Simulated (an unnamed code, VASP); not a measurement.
# What r²SCAN cost for Ca9

The system is a slab of composition Ca9. A run at the r²SCAN level (9 atoms, 10×10×1 k mesh) needed 2.1 h in VASP, with 1 MPI rank on an AMD EPYC (Zen 5).

Starting cell: 9 atoms, edges of 3.773, 3.773 and 41.341 Å, angles of 90°. Relaxation of the atoms, run with the unnamed code. Settings: plane waves to 420 eV with PAW (an earlier set); an 11×11×1 k mesh; no spin polarisation; LDA. Result: no gap.

Another structure of this composition: 9 atoms, edges of 3.937, 3.937 and 42.274 Å, angles of 90°. Single point with forces and stress, run with VASP 6.6.1. Settings: plane waves to 440 eV with PAW (Ca_sv); a 10×10×1 k mesh; no spin polarisation. r²SCAN took 2.1 h with 1 MPI rank on an AMD EPYC (Zen 5). Result: no gap, largest force 0.086 eV/Å.

The time of r²SCAN includes a first step with PBE, which took 21 min.

Each step of the r²SCAN run was launched with `mpirun -np 1 vasp_std > vasp.out`.

Each time is the wall time of a single run on a shared host, where other jobs can slow it. The unnamed code was a development build of December 2026. Results belong to these settings; their convergence is not shown here.
